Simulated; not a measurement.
NiS at 2 levels of theory: results, times and hardware

The system is a crystal of composition NiS. A run at the r²SCAN level (2 atoms, 15×15×15 k mesh) took 45 s, on 2 threads of an Intel Xeon at 2.8 GHz (Skylake/Cascade Lake).

Starting cell: 2 atoms, space group Pm-3m, edges of 3.189 Å, angles of 90°, 16.21 Å³ per atom. Relaxation of cell and atoms, run with an electronic-structure code. Further output: populations. Settings: plane waves to 420 eV with PAW; a 4×4×4 k mesh; spin-polarised. PBE took 12 s on 1 thread of an Arm Neoverse N1. Result: relaxed volume 12.46 Å³/atom, no gap.

Another cell: 2 atoms, space group Pm-3m, edges of 2.661 Å, angles of 90°, 9.42 Å³ per atom. Single point with forces, stress and populations, computed with an electronic-structure code. Settings: all-electron LAPW; a 15×15×15 k mesh; spin-polarised. r²SCAN took 45 s on 2 threads of an Intel Xeon at 2.8 GHz (Skylake/Cascade Lake). Result: no gap, pressure 76.9 GPa.

The r²SCAN run was launched with:
    dft run input.yaml --threads 2 --pin off --max-ram 7168MiB --backend cpu --events-out ev --progress --plain --runs-dir out

Each time is the wall time of a single run on a host shared with other jobs, which makes it rough. The program was a development build of December 2026, and later builds may differ in speed. With spin, its times can include a search for a lower state. The 4×4×4 mesh is coarse, and a denser one would cost more. Some runs may not have reached the lowest state. The results hold for the settings shown, and need not be converged.
